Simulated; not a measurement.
# What HF and r²SCAN cost for Si3H5F

Si3H5F has 9 atoms, and is taken here as neutral and with spin multiplicity 1. A run at the r²SCAN-D4/def2-SVP level (93 basis functions) took 4.8 s, on 1 thread of an Intel Xeon at 2.5 GHz (Skylake/Cascade Lake). Every run below took under ten seconds.

Neighbour distances: Si–Si 2.29 Å, Si–F 1.66 Å, Si–H 1.47 to 1.49 Å. No bond of normal length joins Si2H3F and SiH2, which come within 2.78 Å. Single points, run with an electronic-structure code. Each run used 1 thread of an Intel Xeon at 2.5 GHz (Skylake/Cascade Lake).
- r²SCAN-D4 (def2-SVP, 93 functions; no search from other starts): 4.8 s; energy −970.73831 hartree
- HF (STO-3G, 37 functions): 0.45 s; energy −957.61456 hartree

No ratio is drawn from the two times, since the runs differ in settings.

The r²SCAN-D4/def2-SVP run was launched with `dft run input.yaml --threads 1 --pin off --max-ram 2610MiB --events-out events.jsonl --progress --plain --runs-dir runs`.

Times are wall-clock times, each measured once on a host shared with other jobs, which makes it rough. The times of the program are those of a development build of December 2026. Unless noted, its times include a search for a lower state from other starts. Results belong to these settings; their convergence is not shown here.
